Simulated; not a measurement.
C3H10SeSi2 at 2 levels of theory: results, times and hardware

C3H10SeSi2 (SMILES [SiH3][Se][SiH2]C1CC1) has 16 atoms, and is taken here as neutral and with spin multiplicity 1. A run at the r²SCAN-D4/def2-SVP level (160 basis functions) took 3.3 s, on 4 threads of an Arm Neoverse V1. Every run below took under ten seconds.

Neighbour distances include: Si–Se 2.28 to 2.30 Å, Si–C 1.88 Å, C–C 1.49 to 1.50 Å, Si–H 1.45 to 1.46 Å. Single points, run with an electronic-structure code. Each one ran with 4 threads of an Arm Neoverse V1.

Method     Basis                     Energy (hartree)  Wall time  Notes
r²SCAN-D4  def2-SVP (160 functions)  −3100.19781       3.3 s      no search from other starts
HF         STO-3G (61 functions)     −3062.85334       0.38 s

No ratio is drawn from the two times, since the runs differ in settings.

The r²SCAN-D4/def2-SVP run was launched with:
    dft run input.yaml --threads 4 --pin off --max-ram 7830MiB --events-out events.jsonl --progress --plain --runs-dir runs

Each time is the wall time of a single run on a shared host, where other jobs can slow it. The times of the program are those of a development build of December 2026. Unless noted, its times include a search for a lower state from other starts. Results belong to these settings; their convergence is not shown here.
